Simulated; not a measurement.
# What PBE0 and B2PLYP cost for C9H8BiF3NO2

C9H8BiF3NO2 (SMILES [CH3][Bi]1[O]C(c2ccc[nH]2)=CC(C(F)(F)F)=[O+]1) has 24 atoms, and is taken here with a charge of +1 and with spin multiplicity 1. A run at the B2PLYP/def2-TZVP level (563 basis functions) finished in 20 s, on 8 threads of an Intel Xeon 6975P-C (Granite Rapids). Every run below took under a minute.

Neighbour distances include: Bi–O 2.16 to 2.18 Å, C–Bi 2.25 Å, C–F 1.33 to 1.34 Å, C–O 1.30 to 1.31 Å. Single points, computed with an electronic-structure code. Settings: def2-TZVP (563 functions); core potential.

| Method | Energy (hartree) | Wall time | Hardware | Notes |
| --- | --- | --- | --- | --- |
| PBE0-D4 | −1066.39621 | 23 s | 8 threads, AMD EPYC 7R43 (Zen 3) |  |
| B2PLYP | −1066.45477 | 20 s | 8 threads, Intel Xeon 6975P-C (Granite Rapids) | 19 frozen orbitals; no search from other starts |

No ratio is drawn from the two times, since the runs differ in hardware and settings.

The B2PLYP run was launched with `dft run input.yaml --threads 8 --pin off --max-ram 27840MiB --events-out events.jsonl --progress --plain --runs-dir runs`.

Each time is the wall time of a single run on a host shared with other jobs, which makes it rough. The times of the program are those of a development build of December 2026. Unless noted, its times include a search for a lower state from other starts. Results belong to these settings; their convergence is not shown here.
